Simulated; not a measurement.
# C2H9NSSi: results and run times by method

C2H9NSSi has 14 atoms, and is taken here with a charge of +1 and with spin multiplicity 2. A run at the B2PLYP/cc-pVTZ level (284 basis functions) needed 34 s, on 4 threads of an AMD EPYC 7571. Every run below took under a minute.

Neighbour distances include: C–S 1.81 to 1.84 Å, Si–C 1.88 Å, C–N 1.43 Å, Si–H 1.48 to 1.49 Å. Single point, run with an electronic-structure code. Settings: cc-pVTZ (284 functions); unrestricted. B2PLYP (13 frozen orbitals) took 34 s on 4 threads of an AMD EPYC 7571. Result: energy −823.45111 hartree.

Another geometry was used too. Neighbour distances include: C–S 1.73 to 1.94 Å, Si–C 1.84 Å, C–N 1.46 Å, Si–H 1.53 to 1.59 Å. No bond of normal length joins C2H8NSSi and H, which come within 1.41 Å. The geometry need not be a minimum. Single point with forces, computed with an electronic-structure code. Settings: def2-SVP (123 functions); unrestricted. wPBEh took 14 s on 4 threads of an AMD EPYC 7571. Result: energy −822.94129 hartree.

The B2PLYP/cc-pVTZ run was launched with `dft run in.yaml --threads 4 --pin off --events-out ev --progress --plain --max-ram 10444MiB`.

Each time is the wall time of a single run on a host shared with other jobs, which makes it rough. The program was a development build of December 2026, and later builds may differ in speed. Unless noted, its times include a search for a lower state from other starts. Results belong to these settings; their convergence is not shown here.
